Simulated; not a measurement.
# What HF and r²SCAN cost for Si3H3F

Si3H3F (SMILES F[Si]([SiH])=[SiH2]) has 7 atoms, and is taken here as neutral and with spin multiplicity 1. A run at the r²SCAN-D4/def2-SVP level (83 basis functions) needed 1.4 s, on 2 threads of an Intel Xeon Platinum 8259CL (Cascade Lake). Every run below took under ten seconds.

Neighbour distances: Si–Si 2.22 to 2.23 Å, Si–F 1.68 Å, Si–H 1.48 to 1.52 Å. Single points, run with an electronic-structure code. Each run used 2 threads of an Intel Xeon Platinum 8259CL (Cascade Lake).
- r²SCAN-D4 (def2-SVP, 83 functions; no search from other starts): 1.4 s; energy −969.57239 hartree, HOMO–LUMO gap 1.27 eV
- HF (STO-3G, 35 functions): 0.24 s; energy −956.39965 hartree

No cost ratio is given, since the runs differ in settings.

The r²SCAN-D4/def2-SVP run was launched with `dft run input.yaml --threads 2 --pin off --max-ram 4350MiB --events-out events.jsonl --progress --plain --runs-dir runs`.

Each time is the wall time of a single run on a shared host, where other jobs can slow it. The times of the program are those of a development build of December 2026. Unless noted, its times include a search for a lower state from other starts. Results belong to these settings; their convergence is not shown here.
